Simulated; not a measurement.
Timings for CH3BOS: ωB97X-V and B2PLYP

CH3BOS has 7 atoms, and is taken here with a charge of −1 and with spin multiplicity 2. A run at the B2PLYP/def2-TZVPP level (177 basis functions) finished in 28 s, on 2 threads of an Arm Neoverse V2. Every run below took under five minutes.

Neighbour distances include: B–S 1.77 Å, C–O 1.50 Å, B–O 1.34 Å, B–C 1.51 Å. Single point, run with an electronic-structure code. Settings: def2-TZVPP (177 functions); unrestricted. ωB97X-V took 1.7 min on 2 threads of an Arm Neoverse V2. Result: energy −538.08047 hartree.

Another geometry was used too. Neighbour distances include: B–S 1.94 Å, C–O 1.63 Å, B–O 1.65 Å, B–C 1.78 Å. The geometry need not be a minimum. Single point with forces, computed with an electronic-structure code. Settings: def2-TZVPP (177 functions); unrestricted; density fitting. B2PLYP (8 frozen orbitals) took 28 s on 2 threads of an Arm Neoverse V2. Result: energy −537.85273 hartree.

The B2PLYP run was launched with:
    dft run in.yaml --threads 2 --pin off --events-out ev --progress --plain --max-ram 4352MiB

Times are wall-clock times, each measured once on a host shared with other jobs, which makes it rough. The times of the program are those of a development build of December 2026. Unless noted, its times include a search for a lower state from other starts. Results belong to these settings; their convergence is not shown here.
